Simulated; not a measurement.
# What PBE and CCSDT(Q) cost for GeH4Br

GeH4Br has 6 atoms, and is taken here as neutral and with spin multiplicity 2. A run at the CCSDT(Q)/cc-pVDZ level (74 basis functions) finished in 12 s, on one NVIDIA H100 GPU and 2 threads of an AMD EPYC 7R13 (Zen 3). Every run below took under a minute.

Neighbour distances: Br–H 1.80 Å, Ge–H 1.54 Å. No bond of normal length joins HBr and GeH3, which come within 2.03 Å. The geometry need not be a minimum. Single points, computed with an electronic-structure code. Settings: cc-pVDZ (74 functions).

| Method | Energy (hartree) | Correlation energy (hartree) | Dipole (D) | Wall time | Hardware | Notes |
| --- | --- | --- | --- | --- | --- | --- |
| LDA | −4646.66222 | – | – | 1.9 s | 1 thread, AMD EPYC 7R13 (Zen 3) | unrestricted |
| PBE | −4652.72355 | – | – | 4.0 s | 1 thread, AMD EPYC 7R13 (Zen 3) | unrestricted |
| r²SCAN | −4653.40631 | – | 3.45 | 7.5 s | 1 thread, AMD EPYC 7R13 (Zen 3) | unrestricted; also forces |
| HF | −4649.98119 | – | – | 2.0 s | 1 thread, AMD EPYC 7R13 (Zen 3) | unrestricted |
| B3LYP | −4653.51643 | – | – | 3.7 s | 1 thread, AMD EPYC 7R13 (Zen 3) | unrestricted |
| PBE0 | −4652.86968 | – | 3.42 | 4.4 s | 1 thread, AMD EPYC 7R13 (Zen 3) | unrestricted; also forces |
| ωB97M-V | −4653.14781 | – | 3.28 | 13 s | 1 thread, AMD EPYC 7R13 (Zen 3) | unrestricted; also forces |
| B2PLYP | −4652.56821 | – | – | 3.6 s | 1 thread, AMD EPYC 7R13 (Zen 3) | 28 frozen orbitals; unrestricted |
| RPA@PBE | −4650.37585 | −0.43187 | – | 6.5 s | 1 thread, AMD EPYC 7R13 (Zen 3) | 28 frozen orbitals; unrestricted |
| MRCISD+Q(3,3) | −4650.24831 | – | – | 12 s | 1 × NVIDIA H100 + 2 threads, AMD EPYC 7R13 (Zen 3) | frozen core; restricted open-shell |
| CCSD(T) | −4650.24910 | −0.26791 | – | 13 s | 1 thread, AMD EPYC 7R13 (Zen 3) | 28 frozen orbitals; unrestricted; also forces |
| CCSDT(Q) | −4650.25052 | −0.26933 | – | 12 s | 1 × NVIDIA H100 + 2 threads, AMD EPYC 7R13 (Zen 3) | 28 frozen orbitals; unrestricted |

No ratio to PBE is drawn for the higher levels, because of different hardware or settings or searches for a lower state. CCSDT(Q) lies 1.42 millihartree below CCSD(T).

The CCSDT(Q) run was launched with `dft run in.yaml --threads 2 --pin off --events-out ev --progress --plain --max-ram 24576MiB --backend cuda --devices 0, --max-vram 18GiB`.

Times are wall-clock times, each measured once on a host shared with other jobs, which makes it rough. Other jobs may have used the GPU too. The times of the program are those of a development build of December 2026. Unless noted, its times include a search for a lower state from other starts. Results belong to these settings; their convergence is not shown here.
